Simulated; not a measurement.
# MgAu at 2 levels of theory: results, times and hardware

The system is a crystal of composition MgAu. A relaxation of cell and atoms at the r²SCAN level (2 atoms, 18×18×14 k mesh) finished in 3.7 min, on 1 thread of a virtual AMD Turin (Zen 5). Every run below took under five minutes.

Starting cell: 2 atoms, space group P4/mmm, edges of 3.002, 3.002 and 3.934 Å, angles of 90°, 17.72 Å³ per atom. Relaxations of cell and atoms, run with an electronic-structure code. Settings: an 18×18×14 k mesh; no spin polarisation.

| Method | Basis | Relaxed volume (Å³/atom) | Gap (eV) | Wall time | Hardware | Notes |
| --- | --- | --- | --- | --- | --- | --- |
| PBE | PAW, 420 eV | 18.06 | none | 2.3 min | 1 thread, Intel Xeon Platinum 8375C (Ice Lake) |  |
| r²SCAN | PAW, 500 eV | 17.50 | none | 3.7 min | 1 thread, virtual AMD Turin (Zen 5) | also fields on a grid |

No cost ratio is given, since the runs differ in hardware and settings.

The r²SCAN run was launched with `dft run input.yaml --threads 1 --pin off --max-ram 3072MiB --backend cpu --events-out ev --progress --plain --runs-dir out`.

Times are wall-clock times, each measured once on a host shared with other jobs, which makes it rough. The program was a development build of December 2026, and later builds may differ in speed. The results hold for the settings shown, and need not be converged.
